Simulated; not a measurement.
How long does r²SCAN take for ZnSi2NH7?

ZnSi2NH7 (SMILES [SiH3][SiH]=[NH+][ZnH2-]) has 11 atoms, and is taken here as neutral and with spin multiplicity 1. A run at the r²SCAN-D4/def2-SVP level (116 basis functions) took 2.9 s, on 2 threads of an Arm Neoverse V2. Every run below took under ten seconds.

Neighbour distances include: Zn–N 2.23 Å, Si–Si 2.31 Å, Si–N 1.63 Å, Zn–H 1.51 Å. Single points, run with an electronic-structure code. Hardware for each run: 2 threads of an Arm Neoverse V2.

Method     Basis                     Energy (hartree)  HOMO–LUMO gap (eV)  Wall time  Notes
r²SCAN-D4  def2-SVP (116 functions)  −2416.68721       1.80                2.9 s      no search from other starts
HF         STO-3G (48 functions)     −2386.13743       –                   2.5 s

No ratio is drawn from the two times, since the runs differ in settings.

The r²SCAN-D4/def2-SVP run was launched with:
    dft run input.yaml --threads 2 --pin off --max-ram 4350MiB --events-out events.jsonl --progress --plain --runs-dir runs

Each time is the wall time of a single run on a shared host, where other jobs can slow it. The times of the program are those of a development build of December 2026. Unless noted, its times include a search for a lower state from other starts. The results hold for the settings shown, and need not be converged.
